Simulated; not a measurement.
# What PBE and RPA@HF cost for BGeSiH4F

BGeSiH4F has 8 atoms, and is taken here with a charge of +1 and with spin multiplicity 2. A run at the RPA@HF/ANO-RCC-VTZP level (193 basis functions) took 26 s, on 2 threads of an Arm Neoverse V1. Every run below took under a minute.

Neighbour distances include: Ge–Si 2.50 Å, B–Ge 2.04 Å, B–Si 1.95 Å, B–F 1.32 Å. Single points, run with an electronic-structure code. Settings: unrestricted. Each one ran with 2 threads of an Arm Neoverse V1.
- PBE-D3(BJ)-ATM (pcseg-2, 193 functions): 9.5 s; energy −2492.77377 hartree
- RPA@HF (ANO-RCC-VTZP, 193 functions; no frozen orbitals): 26 s; energy −2514.35714 hartree, correlation energy −1.41248 hartree

No ratio is drawn from the two times, since the runs differ in settings.

The RPA@HF/ANO-RCC-VTZP run was launched with `dft run in.yaml --threads 2 --pin off --events-out ev --progress --plain --max-ram 4352MiB`.

Times are wall-clock times, each measured once on a host shared with other jobs, which makes it rough. The times of the program are those of a development build of December 2026. Unless noted, its times include a search for a lower state from other starts. Results belong to these settings; their convergence is not shown here.
